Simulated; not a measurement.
# How long does r²SCAN take for BGeSiH2?

BGeSiH2 (SMILES [Si][BH][GeH]) has 5 atoms, and is taken here as neutral and with spin multiplicity 2. A run at the r²SCAN-D4/def2-SVP level (74 basis functions) finished in 3.6 s, on 1 thread of an Intel Xeon Platinum 8488C (Sapphire Rapids). Every run below took under ten seconds.

Neighbour distances: B–Ge 2.09 Å, B–Si 1.88 Å, Ge–H 1.65 Å, B–H 1.17 Å. Single points, run with an electronic-structure code. Settings: unrestricted. Each one ran with 1 thread of an Intel Xeon Platinum 8488C (Sapphire Rapids).
- r²SCAN-D4 (def2-SVP, 74 functions; no search from other starts): 3.6 s; energy −2391.97664 hartree
- HF (STO-3G, 34 functions): 1.2 s; energy −2362.70205 hartree

No ratio is drawn from the two times, since the runs differ in settings. ⟨S²⟩ of the unrestricted determinant reaches 1.04, against 0.75 for a pure spin state.

The r²SCAN-D4/def2-SVP run was launched with `dft run input.yaml --threads 1 --pin off --max-ram 2610MiB --events-out events.jsonl --progress --plain --runs-dir runs`.

Times are wall-clock times, each measured once on a host shared with other jobs, which makes it rough. The times of the program are those of a development build of December 2026. Unless noted, its times include a search for a lower state from other starts. Results belong to these settings; their convergence is not shown here.
